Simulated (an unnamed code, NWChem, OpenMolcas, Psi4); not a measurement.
# Timings for SnHSCl: PBE, CCSD and more

SnHSCl (SMILES [SH][Sn][Cl]) has 4 atoms, and is taken here as neutral and with spin multiplicity 1. A run at the CCSD/3-21G level (59 basis functions) finished in 4.5 s in Psi4, on 1 thread of an Intel Xeon Platinum 8259CL (Cascade Lake).

Neighbour distances: Sn–Cl 2.38 Å, Sn–S 2.43 Å, S–H 1.34 Å. Single points, computed with Psi4 1.11.

| Method | Basis | Energy (hartree) | Correlation energy (hartree) | HOMO–LUMO gap (eV) | Dipole (D) | Wall time | Hardware | Notes |
| --- | --- | --- | --- | --- | --- | --- | --- | --- |
| PBE | def2-SVP (67 functions) | −1072.75133 | – | 3.02 | 1.55 | 9.6 s | 1 thread, Intel Xeon Platinum 8259CL (Cascade Lake) | core potential |
| M06-L | def2-SVP (67 functions) | −1073.28413 | – | 3.35 | 2.08 | 27 s | 1 thread, Intel Xeon at 2.5 GHz (Skylake/Cascade Lake) | core potential |
| r²SCAN | def2-SVP (67 functions) | −1073.13954 | – | 3.33 | 1.69 | 41 s | 1 thread, Intel Xeon at 2.5 GHz (Skylake/Cascade Lake) | core potential; also forces |
| HF | def2-SVP (67 functions) | −1070.78176 | – | 9.52 | 2.11 | 6.6 s | 1 thread, Intel Xeon Platinum 8259CL (Cascade Lake) | core potential; also forces |
| B3LYP | def2-SVP (67 functions) | −1073.21628 | – | 4.28 | 1.76 | 17 s | 1 thread, Intel Xeon at 2.5 GHz (Skylake/Cascade Lake) | core potential |
| PBE0 | def2-SVP (67 functions) | −1072.82774 | – | 4.68 | 1.80 | 25 s | 1 thread, Intel Xeon at 2.5 GHz (Skylake/Cascade Lake) | core potential; also forces |
| ωB97M-V | def2-SVP (67 functions) | −1073.02042 | – | 8.43 | 1.87 | 90 s | 1 thread, Intel Xeon at 2.5 GHz (Skylake/Cascade Lake) | core potential |
| B2PLYP | def2-SVP (67 functions) | −1072.54598 | – | – | – | 10 s | 1 thread, AMD EPYC 7R43 (Zen 3) | 14 frozen orbitals; core potential; density fitting for correlation |
| MP3 | def2-SVP (67 functions) | −1071.16262 | −0.38086 | – | – | 6.9 s | 1 thread, AMD EPYC 7R43 (Zen 3) | 14 frozen orbitals; core potential |
| CCSD | 3-21G (59 functions) | −6849.97757 | −0.16278 | – | – | 4.5 s | 1 thread, Intel Xeon Platinum 8259CL (Cascade Lake) | 28 frozen orbitals |

With matching settings and hardware, ωB97M-V/def2-SVP took about 3.3 times as long as M06-L/def2-SVP. No ratio to M06-L/def2-SVP is drawn for the other higher levels, since the runs differ in hardware or settings.

Neighbour distances at the start: Sn–Cl 2.42 Å, Sn–S 2.48 Å, S–H 1.37 Å. Geometry optimisation, computed with the unnamed code. Settings: def2-TZVP; core potential; MP2. Result: energy −1071.74731 hartree, correlation energy −0.65994 hartree.

Neighbour distances: Sn–Cl 2.38 Å, Sn–S 2.43 Å, S–H 1.34 Å. Single points, computed with NWChem 7.3.0.

| Method | Basis | Energy (hartree) | Correlation energy (hartree) | HOMO–LUMO gap (eV) | Dipole (D) | Hardware | Notes |
| --- | --- | --- | --- | --- | --- | --- | --- |
| PBE | def2-SVP (67 functions) | −1072.75133 | – | 3.02 | 1.55 | 1 thread, Intel Xeon 6975P-C (Granite Rapids) | core potential; also forces |
| r²SCAN | def2-SVP (67 functions) | −1073.13945 | – | – | – | 1 thread, Intel Xeon Platinum 8488C (Sapphire Rapids) | core potential; also forces |
| HF | def2-SVP (67 functions) | −1070.78176 | – | 9.52 | 2.11 | 1 thread, Intel Xeon 6975P-C (Granite Rapids) | core potential; also forces |
| PBE0 | def2-SVP (67 functions) | −1072.82774 | – | 4.68 | 1.80 | 1 thread, Intel Xeon 6975P-C (Granite Rapids) | core potential; also forces |
| CCSD | 3-21G (59 functions) | −6849.97757 | −0.16278 | – | – | 1 thread, Intel Xeon 6975P-C (Granite Rapids) | 28 frozen orbitals |

The geometry is the same as just above. Single points, run with OpenMolcas 26.06. Hardware for each run: 1 thread of an Arm Neoverse V2.

| Method | Basis | Energy (hartree) | Correlation energy (hartree) | HOMO–LUMO gap (eV) | Dipole (D) | Notes |
| --- | --- | --- | --- | --- | --- | --- |
| PBE | def2-SVP (67 functions) | −1072.75133 | – | 3.02 | 1.55 | core potential; also forces |
| HF | def2-SVP (67 functions) | −1070.78176 | – | 9.52 | 2.11 | core potential; also forces |
| PBE0 | def2-SVP (67 functions) | −1072.82774 | – | 4.68 | 1.80 | core potential; also forces |
| CCSD | 3-21G (59 functions) | −6849.97757 | −0.16278 | – | – | 28 frozen orbitals |

The CCSD/3-21G (Psi4) run was launched with `python clhssn.py`.

Times are wall-clock times, each measured once on a host shared with other jobs, which makes it rough. The unnamed code was a development build of December 2026. Results belong to these settings; their convergence is not shown here.
